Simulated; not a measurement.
# What HF and r²SCAN cost for GaGeNH5

GaGeNH5 (SMILES [GaH3-][NH+]=[GeH]) has 8 atoms, and is taken here as neutral and with spin multiplicity 2. A run at the r²SCAN-D4/def2-SVP level (103 basis functions) needed 4.8 s, on 2 threads of an Intel Xeon Platinum 8488C (Sapphire Rapids). Every run below took under ten seconds.

Neighbour distances include: Ge–N 1.75 Å, Ga–N 1.94 Å, Ge–H 1.77 Å, Ga–H 1.57 to 1.69 Å. Single points, computed with an electronic-structure code. Settings: unrestricted. Hardware for each run: 2 threads of an Intel Xeon Platinum 8488C (Sapphire Rapids).
- r²SCAN-D4 (def2-SVP, 103 functions; no search from other starts): 4.8 s; energy −4058.94201 hartree
- HF (STO-3G, 46 functions): 8.7 s; energy −4009.32796 hartree

No ratio is drawn from the two times, since the runs differ in settings.

The r²SCAN-D4/def2-SVP run was launched with `dft run input.yaml --threads 2 --pin off --max-ram 4350MiB --events-out events.jsonl --progress --plain --runs-dir runs`.

Each time is the wall time of a single run on a host shared with other jobs, which makes it rough. The times of the program are those of a development build of December 2026. Unless noted, its times include a search for a lower state from other starts. Results belong to these settings; their convergence is not shown here.
